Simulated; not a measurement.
# The cost of calculations on Si2HOCl

Si2HOCl (SMILES O=[Si]([SiH])Cl) has 5 atoms, and is taken here as neutral and with spin multiplicity 1. A run at the r²SCAN-D4/def2-SVP level (73 basis functions) took 0.68 s, on 1 thread of an AMD EPYC 9R45 (Zen 5). Every run below took under ten seconds.

Neighbour distances: Si–Cl 2.06 Å, Si–Si 2.27 Å, Si–O 1.51 Å, Si–H 1.50 Å. Single points, computed with an electronic-structure code. Each run used 1 thread of an AMD EPYC 9R45 (Zen 5).
- r²SCAN-D4 (def2-SVP, 73 functions; no search from other starts): 0.68 s; energy −1114.48625 hartree, HOMO–LUMO gap 1.58 eV
- HF (STO-3G, 33 functions): 0.10 s; energy −1100.13723 hartree

No ratio is drawn from the two times, since the runs differ in settings.

The r²SCAN-D4/def2-SVP run was launched with `dft run input.yaml --threads 1 --pin off --max-ram 2610MiB --events-out events.jsonl --progress --plain --runs-dir runs`.

Each time is the wall time of a single run on a host shared with other jobs, which makes it rough. The program was a development build of December 2026, and later builds may differ in speed. Unless noted, its times include a search for a lower state from other starts. Results belong to these settings; their convergence is not shown here.
